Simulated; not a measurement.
# What PBE and PBE0 cost for C8H17CuOS

C8H17CuOS has 28 atoms, and is taken here as neutral and with spin multiplicity 3, which need not be its ground state. A run at the PBE0-D4/def2-TZVP level (463 basis functions) finished in 7.0 s, on one NVIDIA H100 GPU and 2 threads of an AMD EPYC 7R13 (Zen 3).

Neighbour distances include: Cu–S 2.16 Å, Cu–O 1.80 Å, C–S 1.86 to 1.88 Å, C–O 1.40 Å. Single points, run with an electronic-structure code. Settings: def2-TZVP (463 functions); unrestricted; no search from other starts; density fitting. Hardware for each run: one NVIDIA H100 GPU and 2 threads of an AMD EPYC 7R13 (Zen 3).
- PBE-D4 (started from an earlier run): 4.9 s; energy −2428.19041 hartree
- r²SCAN-D4 (started from an earlier run): 7.0 s; energy −2428.83177 hartree
- PBE0-D4: 7.0 s; energy −2428.25179 hartree

No ratio to PBE-D4 is drawn for r²SCAN-D4 or PBE0-D4, because of different settings or a start from an earlier run.

The PBE0-D4 run was launched with `dft run in.yaml --threads 2 --pin off --events-out ev --progress --plain --max-ram 22528MiB --backend cuda --devices 0, --max-vram 18GiB`.

Each time is the wall time of a single run on a host shared with other jobs, which makes it rough. Other jobs may have used the GPU too. The times of the program are those of a development build of December 2026. The results hold for the settings shown, and need not be converged.
